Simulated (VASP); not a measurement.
What PBE and HSE06 cost for CoSi15O32

The system is a supercell of composition CoSi15O32 with a charge of −1 per cell. A run at the HSE06 level (48 atoms, 1×1×1 k mesh) needed 18 min in VASP, on one NVIDIA H100 GPU and 4 MPI ranks on an AMD EPYC 7R13 (Zen 3).

Cell: 48 atoms, edges of 10.098 Å, angles of 119.6°, 119.6° and 90.7°, 15.27 Å³ per atom. Single points with forces, stress and populations, computed with VASP 6.6.1. Settings: a 1×1×1 k mesh; spin-polarised; total moment held.

Method  Basis                    Largest force (eV/Å)  Net moment (μB)  Wall time  Hardware                                                 Notes
PBE     PAW (Co, O, Si), 520 eV  0.103                 4.00             2.2 min    1 × NVIDIA H100 + 1 MPI rank, AMD EPYC 7R13 (Zen 3)
r²SCAN  PAW (Co, O, Si), 580 eV  0.385                 4.00             26 min     1 MPI rank, Intel Xeon Platinum 8488C (Sapphire Rapids)  also fields on a grid
HSE06   PAW (Co, O, Si), 520 eV  0.582                 4.00             18 min     1 × NVIDIA H100 + 4 MPI ranks, AMD EPYC 7R13 (Zen 3)     PRECFOCK = Fast; also field gradients

No ratio to PBE is drawn for r²SCAN or HSE06, since the runs differ in hardware and settings. The times of r²SCAN and HSE06 include a first step with PBE, which took 9.5 min and 3.8 min. A busy host probably lengthened the runs of PBE and HSE06.

Each step of the HSE06 run was launched with:
    mpirun -np 4 vasp_std > vasp.out

Times are wall-clock times, each measured once on a shared host, where other jobs can slow it. Other jobs may have used the GPU too. The 1×1×1 mesh is coarse, and a denser one would cost more. Results belong to these settings; their convergence is not shown here.
